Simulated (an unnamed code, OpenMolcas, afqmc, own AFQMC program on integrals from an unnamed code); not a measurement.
# Timings for BNH3: PBE, CCSDT(Q) and more

BNH3 has 5 atoms, and is taken here as neutral and with spin multiplicity 4, which need not be its ground state. A run at the CCSDT(Q)/cc-pVTZ level (102 basis functions) needed 31 s in the unnamed code, on one NVIDIA H100 GPU and 2 threads of an AMD EPYC 7R13 (Zen 3).

Neighbour distances: B–N 1.33 Å, N–H 1.00 Å, B–H 1.20 to 1.21 Å. Single points, run with the unnamed code. Settings: unrestricted.

| Method | Basis | Energy (hartree) | Correlation energy (hartree) | Dipole (D) | Wall time | Hardware | Notes |
| --- | --- | --- | --- | --- | --- | --- | --- |
| PBE | cc-pVTZ (102 functions) | −81.05609 | – | – | 2.0 s | 1 × NVIDIA H100 + 2 threads, AMD EPYC 7R13 (Zen 3) |  |
| r²SCAN | cc-pVTZ (102 functions) | −81.12686 | – | 3.61 | 1.9 s | 1 × NVIDIA H100 + 2 threads, AMD EPYC 7R13 (Zen 3) | also forces |
| HF | cc-pVTZ (102 functions) | −80.67769 | – | – | 0.70 s | 1 thread, AMD EPYC 7R13 (Zen 3) |  |
| B3LYP | cc-pVTZ (102 functions) | −81.17586 | – | – | 2.0 s | 1 × NVIDIA H100 + 2 threads, AMD EPYC 7R13 (Zen 3) |  |
| PBE0 | cc-pVTZ (102 functions) | −81.06527 | – | 3.69 | 2.2 s | 1 × NVIDIA H100 + 2 threads, AMD EPYC 7R13 (Zen 3) | also forces |
| ωB97X-V | cc-pVTZ (102 functions) | −81.12707 | – | – | 2.6 s | 1 × NVIDIA H100 + 2 threads, AMD EPYC 7R13 (Zen 3) |  |
| B2PLYP | cc-pVTZ (102 functions) | −81.08639 | – | – | 1.9 s | 1 × NVIDIA H100 + 2 threads, AMD EPYC 7R13 (Zen 3) | 2 frozen orbitals |
| MP2 | def2-QZVPP (204 functions) | −80.95537 | −0.26951 | – | 4.3 s | 1 thread, AMD EPYC 9R45 (Zen 5) | 2 frozen orbitals |
| RPA@PBE | cc-pVTZ (102 functions) | −81.14942 | −0.49861 | – | 2.4 s | 1 × NVIDIA H100 + 2 threads, AMD EPYC 7R13 (Zen 3) | 2 frozen orbitals |
| CCSD(T) | cc-pVTZ (102 functions) | −80.97585 | −0.29816 | – | 4.5 s | 1 × NVIDIA H100 + 2 threads, AMD EPYC 7R13 (Zen 3) | 2 frozen orbitals; also forces |
| CCSD(T) | def2-QZVPP (204 functions) | −81.00012 | −0.31426 | – | 24 s | 4 threads, Arm Neoverse V2 | 2 frozen orbitals |
| CCSDT(Q) | cc-pVTZ (102 functions) | −80.97748 | −0.29979 | – | 31 s | 1 × NVIDIA H100 + 2 threads, AMD EPYC 7R13 (Zen 3) | 2 frozen orbitals |

No ratio to PBE/cc-pVTZ is drawn for the higher levels, because of different hardware or settings or searches for a lower state. CCSDT(Q)/cc-pVTZ lies 1.63 millihartree below CCSD(T)/cc-pVTZ.

The geometry is the same as above. Single point, run with afqmc (an in-house AFQMC program). Settings: cc-pVDZ (43 functions); unrestricted; 11 correlated electrons; integrals made beforehand. AFQMC/CISD (phaseless, with the CISD trial state; statistical error 0.30 millihartree) result: energy −80.89316 hartree.

Neighbour distances: B–N 1.33 Å, N–H 1.00 Å, B–H 1.20 to 1.21 Å. Single points, computed with the unnamed code. Settings: unrestricted. Each one ran with 1 thread of an Arm Neoverse V1.

| Method | Basis | Energy (hartree) | Wall time | Notes |
| --- | --- | --- | --- | --- |
| PBE | def2-TZVPP (104 functions) | −81.05993 | 5.7 s |  |
| full CI | STO-3G (13 functions) | −79.66286 | 0.62 s | 2 frozen orbitals |

No cost ratio is given, since the runs differ in settings.

The geometry is the same as just above. Single points, run with OpenMolcas 26.06.

| Method | Basis | Energy (hartree) | Dipole (D) | Notes |
| --- | --- | --- | --- | --- |
| PBE | def2-TZVPP (104 functions) | −81.05993 | 3.49 | unrestricted |
| r²SCAN | def2-TZVPP (104 functions) | −81.12996 | 3.64 | unrestricted |
| HF | def2-TZVPP (104 functions) | −80.68114 | 5.14 | unrestricted |
| PBE0 | def2-TZVPP (104 functions) | −81.06892 | 3.72 | unrestricted |
| CCSD(T) | STO-3G (13 functions) | −79.66252 | – | 2 frozen orbitals; restricted open-shell |

The CCSDT(Q)/cc-pVTZ run was launched with `dft run in.yaml --threads 2 --pin off --events-out ev --progress --plain --max-ram 16896MiB --backend cuda --devices 0, --max-vram 18GiB`.

Times are wall-clock times, each measured once on a shared host, where other jobs can slow it. Other jobs may have used the GPU too. The times of the unnamed code are those of a development build of December 2026. Unless noted, its times include a search for a lower state from other starts. Results belong to these settings; their convergence is not shown here.
